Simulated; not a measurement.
# C4H5F3Ge: results and run times by method

C4H5F3Ge (SMILES FC1=[C]([GeH]([F])[F])CC1) has 13 atoms, and is taken here as neutral and with spin multiplicity 1. A run at the CCSD(T)/def2-SVP level (155 basis functions) needed 71 s, on 4 threads of an Arm Neoverse V1. Every run below took under five minutes.

Neighbour distances include: Ge–F 1.74 Å, Ge–C 1.90 Å, C–F 1.32 Å, C–C 1.35 to 1.57 Å. Single points, computed with an electronic-structure code. Hardware for each run: 4 threads of an Arm Neoverse V1.

| Method | Basis | Energy (hartree) | Correlation energy (hartree) | Wall time | Notes |
| --- | --- | --- | --- | --- | --- |
| MP2 | def2-TZVPP (335 functions) | −2529.92426 | −1.63670 | 12 s | 16 frozen orbitals |
| CCSD(T) | def2-SVP (155 functions) | −2528.84520 | −1.37818 | 71 s | 16 frozen orbitals |

No cost ratio is given, since the runs differ in settings.

Another geometry was used too. Neighbour distances include: Ge–F 1.74 Å, Ge–C 1.94 Å, C–F 1.33 Å, C–C 1.33 to 1.55 Å. Single point, run with an electronic-structure code. Settings: def2-SVP (155 functions); no search from other starts. r²SCAN-D4 took 2.4 s on 4 threads of an Arm Neoverse V1. Result: energy −2531.15557 hartree.

The CCSD(T)/def2-SVP run was launched with `dft run input.yaml --threads 4 --pin off --max-ram 7830MiB --events-out events.jsonl --progress --plain --runs-dir runs`.

Times are wall-clock times, each measured once on a shared host, where other jobs can slow it. The program was a development build of December 2026, and later builds may differ in speed. Unless noted, its times include a search for a lower state from other starts. The results hold for the settings shown, and need not be converged.
